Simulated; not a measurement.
# The cost of calculations on Ba32AsO31

The system is a supercell of composition Ba32AsO31. A relaxation of the atoms at the HSE06 level (64 atoms, 1×1×1 shifted k mesh) needed 2.4 min, on one NVIDIA GB200 GPU and 8 threads of an Arm Neoverse V2. Every run below took under five minutes.

Starting cell: 64 atoms, edges of 10.981 Å, angles of 90°, 20.69 Å³ per atom. Relaxation of the atoms, computed with an electronic-structure code. Further output: populations and analysis of states. Settings: plane waves to 420 eV with PAW; a 1×1×1 shifted k mesh; spin-polarised; symmetry off. HSE06 took 2.4 min on one NVIDIA GB200 GPU and 8 threads of an Arm Neoverse V2. Result: gap 1.21 eV, net moment 1.00 μB.

Starting cell: 64 atoms, edges of 10.981 Å, angles of 90°, 20.69 Å³ per atom. Its atoms' positions may differ from those above. Relaxation of the atoms, run with an electronic-structure code. Further output: populations. Settings: plane waves to 420 eV with PAW; a 1×1×1 shifted k mesh; spin-polarised; symmetry off. PBEsol took 17 s on one NVIDIA GB200 GPU and 8 threads of an Arm Neoverse V2. Result: gap 0.21 eV, net moment 1.00 μB.

The HSE06 run was launched with `dft run in.yaml --threads 8 --pin off --max-ram 118750MiB --runs-dir r --events-out ev --progress --plain --backend cuda --devices 0, --max-vram 170GiB`.

Each time is the wall time of a single run on a host shared with other jobs, which makes it rough. Other jobs may have used the GPU too. The times of the program are those of a development build of December 2026. With spin, its times can include a search for a lower state. Gaps lie between the cell's highest filled and lowest empty level on the k mesh. The results hold for the settings shown, and need not be converged.
